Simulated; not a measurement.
# C2H2AlS at 6 levels of theory: results, times and hardware

C2H2AlS has 6 atoms, and is taken here with a charge of −1 and with spin multiplicity 1. A run at the CCSD(T)/def2-TZVPPD level (207 basis functions) finished in 32 s, on 2 threads of an Intel Xeon 6975P-C (Granite Rapids).

Neighbour distances: C–S 1.63 to 1.67 Å, Al–C 1.77 Å, Al–H 1.60 Å, C–H 1.11 Å. Single points, computed with an electronic-structure code. Settings: def2-TZVPPD (207 functions). Hardware for each run: 2 threads of an Intel Xeon 6975P-C (Granite Rapids).
- PBE-D4: 1.4 s; energy −717.54299 hartree
- r²SCAN-D4: 2.5 s; energy −717.83556 hartree
- B3LYP-D4: 2.0 s; energy −717.98239 hartree
- PBE0-D4: 1.9 s; energy −717.57986 hartree, HOMO–LUMO gap 2.80 eV
- ωB97M-V: 5.5 s; energy −717.84743 hartree
- CCSD(T) (12 frozen orbitals): 32 s; energy −716.84951 hartree, correlation energy −0.66970 hartree

On like hardware and at like settings, r²SCAN-D4 took about 1.7 times as long as PBE-D4, ωB97M-V about 3.8 times and CCSD(T) about 22 times.

The CCSD(T) run was launched with `dft run in.yaml --threads 2 --pin off --events-out ev --progress --plain --max-ram 4352MiB`.

Each time is the wall time of a single run on a host shared with other jobs, which makes it rough. The program was a development build of December 2026, and later builds may differ in speed. Unless noted, its times include a search for a lower state from other starts. Results belong to these settings; their convergence is not shown here.
